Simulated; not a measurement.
# Timings for Si2H4OF2: B3LYP and B2PLYP

Si2H4OF2 has 9 atoms, and is taken here with a charge of −1 and with spin multiplicity 2. A run at the B2PLYP/cc-pVDZ level (98 basis functions) needed 18 s, on 2 threads of an AMD EPYC 7R13 (Zen 3). Every run below took under a minute.

Neighbour distances include: Si–Si 2.33 Å, Si–F 1.59 Å, Si–O 1.62 Å, Si–H 1.48 to 1.49 Å. Single point, run with an electronic-structure code. Settings: cc-pVDZ (98 functions); unrestricted; density fitting. B2PLYP (13 frozen orbitals) took 18 s on 2 threads of an AMD EPYC 7R13 (Zen 3). Result: energy −855.90758 hartree.

Another geometry was used too. Neighbour distances include: Si–Si 2.25 Å, Si–F 1.65 to 1.93 Å, Si–O 1.70 Å, Si–H 1.48 to 1.52 Å. The geometry need not be a minimum. Single point with forces, run with an electronic-structure code. Settings: cc-pVTZ-DK (214 functions); restricted open-shell. B3LYP-D3(BJ) took 39 s on 2 threads of an AMD EPYC 7R13 (Zen 3). Result: energy −858.03776 hartree.

The B2PLYP/cc-pVDZ run was launched with `dft run in.yaml --threads 2 --pin off --events-out ev --progress --plain --max-ram 22528MiB --backend cpu`.

Times are wall-clock times, each measured once on a shared host, where other jobs can slow it. The times of the program are those of a development build of December 2026. Unless noted, its times include a search for a lower state from other starts. Results belong to these settings; their convergence is not shown here.
